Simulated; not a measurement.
C5H4O: results and run times by method

C5H4O (SMILES C=CC=C=C=O) has 10 atoms, and is taken here as neutral and with spin multiplicity 1. A run at the CCSD(T)/def2-SVP level (104 basis functions) finished in 8.7 s, on 2 threads of an Arm Neoverse V2.

Neighbour distances: C–O 1.18 Å, C–C 1.30 to 1.45 Å, C–H 1.09 to 1.10 Å. Single points, computed with an electronic-structure code. Each run used 2 threads of an Arm Neoverse V2.

Method   Basis                       Energy (hartree)  Correlation energy (hartree)  Wall time  Notes
MP2      def2-TZVPP (242 functions)  −267.53468        −1.00427                      4.8 s      6 frozen orbitals
CCSD(T)  def2-SVP (104 functions)    −267.11980        −0.89604                      8.7 s      6 frozen orbitals

No ratio is drawn from the two times, since the runs differ in settings.

Another geometry was used too. Neighbour distances: C–O 1.17 Å, C–C 1.26 to 1.44 Å, C–H 1.08 to 1.09 Å. Single point, run with an electronic-structure code. Settings: def2-SVP (104 functions); no search from other starts. r²SCAN-D4 took 1.5 s on 2 threads of an Arm Neoverse V2. Result: energy −267.71364 hartree.

The CCSD(T)/def2-SVP run was launched with:
    dft run input.yaml --threads 2 --pin off --max-ram 4350MiB --events-out events.jsonl --progress --plain --runs-dir runs

Each time is the wall time of a single run on a host shared with other jobs, which makes it rough. The times of the program are those of a development build of December 2026. Unless noted, its times include a search for a lower state from other starts. The results hold for the settings shown, and need not be converged.
